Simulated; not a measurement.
# What r²SCAN and MP2 cost for CHB2Si

CHB2Si (SMILES B1=C2B[Si]12) has 5 atoms, and is taken here as neutral and with spin multiplicity 2. A run at the MP2/def2-TZVPP level (149 basis functions) took 3.3 s, on 1 thread of an Intel Xeon 6975P-C (Granite Rapids). Every run below took under ten seconds.

Neighbour distances: Si–C 1.99 Å, B–Si 2.00 to 2.05 Å, B–C 1.42 Å, B–H 1.19 Å. Single points, computed with an electronic-structure code. Settings: unrestricted. Each run used 1 thread of an Intel Xeon 6975P-C (Granite Rapids).
- PBE0 (def2-TZVPD, 163 functions; also forces): 5.4 s; energy −377.54208 hartree, dipole 0.95 D
- MP2 (def2-TZVPP, 149 functions; 8 frozen orbitals): 3.3 s; energy −377.05543 hartree, correlation energy −0.41515 hartree
- CCSD(T) (def2-SVP, 65 functions; 8 frozen orbitals): 2.6 s; energy −376.83791 hartree, correlation energy −0.39514 hartree

No ratio to PBE0/def2-TZVPD is drawn for MP2/def2-TZVPP or CCSD(T)/def2-SVP, since the runs differ in settings.

Another geometry was used too. Neighbour distances: Si–C 2.13 Å, B–Si 1.97 to 2.04 Å, B–C 1.42 to 1.44 Å, B–H 1.16 Å. Single point, run with an electronic-structure code. Settings: def2-SVP (65 functions); unrestricted; no search from other starts. r²SCAN-D4 took 1.3 s on 1 thread of an Intel Xeon 6975P-C (Granite Rapids). Result: energy −377.50227 hartree.

The MP2/def2-TZVPP run was launched with `dft run input.yaml --threads 1 --pin off --max-ram 2610MiB --events-out events.jsonl --progress --plain --runs-dir runs`.

Each time is the wall time of a single run on a host shared with other jobs, which makes it rough. The program was a development build of December 2026, and later builds may differ in speed. Unless noted, its times include a search for a lower state from other starts. The results hold for the settings shown, and need not be converged.
